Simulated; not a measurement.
# Timings for Be32NS31: PBEsol and HSE06

The system is a supercell of composition Be32NS31. A run at the HSE06 level (64 atoms, 1×1×1 shifted k mesh) took 15 s, on one NVIDIA GB200 GPU and 8 threads of an Arm Neoverse V2.

Cell: 64 atoms, edges of 9.676 Å, angles of 90°, 14.15 Å³ per atom. Single point with forces, populations and analysis of states, computed with an electronic-structure code. Settings: plane waves to 420 eV with PAW; a 1×1×1 shifted k mesh; spin-polarised; symmetry off. HSE06 took 15 s on one NVIDIA GB200 GPU and 8 threads of an Arm Neoverse V2. Result: gap 0.31 eV, largest force 0.125 eV/Å, net moment 1.00 μB.

At one k point in this cell, the results of HSE06 may be off.

Starting cell: 64 atoms, edges of 9.676 Å, angles of 90°, 14.15 Å³ per atom. Its atoms' positions may differ from those above. Relaxation of the atoms, run with an electronic-structure code. Further output: populations. Settings: plane waves to 420 eV with PAW; a 1×1×1 shifted k mesh; spin-polarised; symmetry off. PBEsol took 5.2 s on one NVIDIA GB200 GPU and 8 threads of an Arm Neoverse V2. Result: gap 0.04 eV, net moment 0.88 μB.

The HSE06 run was launched with `dft run in.yaml --threads 8 --pin off --max-ram 118750MiB --runs-dir r --events-out ev --progress --plain --backend cuda --devices 0, --max-vram 170GiB`.

Times are wall-clock times, each measured once on a shared host, where other jobs can slow it. Other jobs may have used the GPU too. The program was a development build of December 2026, and later builds may differ in speed. With spin, its times can include a search for a lower state. Gaps lie between the cell's highest filled and lowest empty level on the k mesh. Results belong to these settings; their convergence is not shown here.
